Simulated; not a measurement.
# Timings for C3H4BN: r²SCAN and PBE0

C3H4BN (SMILES BC(=C)C#N) has 9 atoms, and is taken here as neutral and with spin multiplicity 3, which need not be its ground state. A run at the PBE0/def2-TZVPD level (221 basis functions) finished in 4.2 s, on 2 threads of an Intel Xeon 6975P-C (Granite Rapids). Every run below took under ten seconds.

Neighbour distances include: C–N 1.16 Å, C–C 1.36 to 1.44 Å, B–C 1.56 Å, C–H 1.09 to 1.10 Å. Single point, run with an electronic-structure code. Settings: def2-TZVPD (221 functions); unrestricted. PBE0 took 4.2 s on 2 threads of an Intel Xeon 6975P-C (Granite Rapids). Result: energy −195.97139 hartree.

Another geometry was used too. Neighbour distances include: C–N 1.15 Å, C–C 1.34 to 1.42 Å, B–C 1.55 Å, C–H 1.08 Å. Single point, computed with an electronic-structure code. Settings: def2-SVP (90 functions); unrestricted; no search from other starts. r²SCAN-D4 took 1.3 s on 2 threads of an Intel Xeon 6975P-C (Granite Rapids). Result: energy −195.87625 hartree.

The PBE0/def2-TZVPD run was launched with `dft run input.yaml --threads 2 --pin off --max-ram 5220MiB --events-out events.jsonl --progress --plain --runs-dir runs`.

Times are wall-clock times, each measured once on a host shared with other jobs, which makes it rough. The program was a development build of December 2026, and later builds may differ in speed. Unless noted, its times include a search for a lower state from other starts. Results belong to these settings; their convergence is not shown here.
